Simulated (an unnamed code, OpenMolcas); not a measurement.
# What PBE and CCSD(T) cost for AlGeH4F

AlGeH4F (SMILES [F][AlH][GeH3]) has 7 atoms, and is taken here as neutral and with spin multiplicity 3, which need not be its ground state. A run at the CCSD(T)/def2-SVPD level (117 basis functions) finished in 4.1 min in the unnamed code, on 1 thread of an Arm Neoverse V1.

Neighbour distances: Al–Ge 2.47 Å, Al–F 1.65 Å, Ge–H 1.54 Å, Al–H 1.58 Å. Single points, computed with the unnamed code. Settings: def2-SVPD (117 functions); unrestricted. Each run used 1 thread of an Arm Neoverse V1.

| Method | Energy (hartree) | Correlation energy (hartree) | Wall time | Notes |
| --- | --- | --- | --- | --- |
| BLYP | −2421.22232 | – | 20 s |  |
| PBE | −2420.62905 | – | 20 s |  |
| r²SCAN | −2421.11054 | – | 43 s |  |
| HF | −2418.55295 | – | 12 s |  |
| B3LYP | −2421.25042 | – | 24 s |  |
| PBE0 | −2420.70484 | – | 27 s |  |
| MP2 | −2419.04533 | −0.49238 | 11 s | 15 frozen orbitals |
| CCSD(T) | −2419.08819 | −0.53523 | 4.1 min | 15 frozen orbitals |

No ratio to PBE is drawn for the higher levels, because of different settings or searches for a lower state. MP2 gives 92 % of the correlation energy of CCSD(T).

The geometry is the same as above. Single points, run with OpenMolcas 26.06. Settings: def2-SVPD (117 functions); unrestricted. Each one ran with 1 thread of an Arm Neoverse V2.

| Method | Energy (hartree) | Dipole (D) |
| --- | --- | --- |
| PBE | −2420.62905 | 2.89 |
| r²SCAN | −2421.11044 | 3.12 |
| HF | −2418.55295 | 3.95 |
| B3LYP | −2421.25042 | 3.13 |

The CCSD(T) run was launched with `dft run molecule.yaml --threads 1 --pin off --max-ram 3480MiB --events-out events.jsonl --progress --plain --runs-dir runs`.

Each time is the wall time of a single run on a shared host, where other jobs can slow it. The times of the unnamed code are those of a development build of December 2026. Unless noted, its times include a search for a lower state from other starts. The results hold for the settings shown, and need not be converged.
